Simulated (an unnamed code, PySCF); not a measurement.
# What r²SCAN and CCSD(T) cost for C5H7ClO

C5H7ClO (SMILES CC1(C(=O)Cl)CC1) has 14 atoms, and is taken here as neutral and with spin multiplicity 1. A run at the CCSD(T)/def2-SVP level (137 basis functions) took 25 s in the unnamed code, on 4 threads of an Arm Neoverse V1.

Neighbour distances: C–Cl 1.82 Å, C–O 1.19 Å, C–C 1.48 to 1.53 Å, C–H 1.09 to 1.10 Å. Single points, run with the unnamed code. Hardware for each run: 4 threads of an Arm Neoverse V1.
- MP2 (def2-TZVPP, 326 functions; 11 frozen orbitals): 12 s; energy −729.12085 hartree, correlation energy −1.25484 hartree
- CCSD(T) (def2-SVP, 137 functions; 11 frozen orbitals): 25 s; energy −728.50396 hartree, correlation energy −1.09686 hartree

No cost ratio is given, since the runs differ in settings.

Another geometry was used too. Neighbour distances: C–Cl 1.78 Å, C–O 1.19 Å, C–C 1.47 to 1.52 Å, C–H 1.08 to 1.09 Å. NMR calculation with field gradients, computed with PySCF 2.14.0 (with in-house routines). Settings: pcSseg-1 (161 functions); density fitting; PBE0. Result: mean C shielding 130.1 ppm, mean H shielding 30.42 ppm, HOMO–LUMO gap 7.45 eV.

Another geometry was used too. Neighbour distances: C–Cl 1.77 Å, C–O 1.19 Å, C–C 1.47 to 1.52 Å, C–H 1.08 to 1.09 Å. Single point, run with the unnamed code. Settings: def2-SVP (137 functions); no search from other starts. r²SCAN-D4 took 1.9 s on 4 threads of an Arm Neoverse V1. Result: energy −729.63185 hartree.

The CCSD(T)/def2-SVP run was launched with `dft run input.yaml --threads 4 --pin off --max-ram 7830MiB --events-out events.jsonl --progress --plain --runs-dir runs`.

Each time is the wall time of a single run on a host shared with other jobs, which makes it rough. The unnamed code was a development build of December 2026, and later builds may differ in speed. Unless noted, its times include a search for a lower state from other starts. Results belong to these settings; their convergence is not shown here.
